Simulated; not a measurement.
How long does CCSD(T) take for C2H4BO?

C2H4BO has 8 atoms, and is taken here with a charge of +1 and with spin multiplicity 1. A run at the CCSD(T)/def2-TZVPP level (180 basis functions) needed 14 s, on 2 threads of an Intel Xeon 6975P-C (Granite Rapids). Every run below took under a minute.

Neighbour distances include: B–O 1.25 Å, C–C 1.34 Å, B–C 1.47 Å, O–H 0.97 Å. Single points, computed with an electronic-structure code. Settings: def2-TZVPP (180 functions). Hardware for each run: 2 threads of an Intel Xeon 6975P-C (Granite Rapids).

Method     Energy (hartree)  Correlation energy (hartree)  HOMO–LUMO gap (eV)  Wall time  Notes
PBE-D4     −178.26586        –                             –                   0.95 s
r²SCAN-D4  −178.38780        –                             –                   1.5 s
B3LYP-D4   −178.50752        –                             –                   1.3 s
PBE0-D4    −178.27845        –                             6.69                1.3 s
ωB97M-V    −178.42150        –                             –                   3.1 s
CCSD(T)    −178.11789        −0.66877                      –                   14 s       4 frozen orbitals

On like hardware and at like settings, ωB97M-V took about 2.1 times as long as r²SCAN-D4, and CCSD(T) about 9.3 times.

The CCSD(T) run was launched with:
    dft run in.yaml --threads 2 --pin off --events-out ev --progress --plain --max-ram 4352MiB

Each time is the wall time of a single run on a host shared with other jobs, which makes it rough. The times of the program are those of a development build of December 2026. Unless noted, its times include a search for a lower state from other starts. The results hold for the settings shown, and need not be converged.
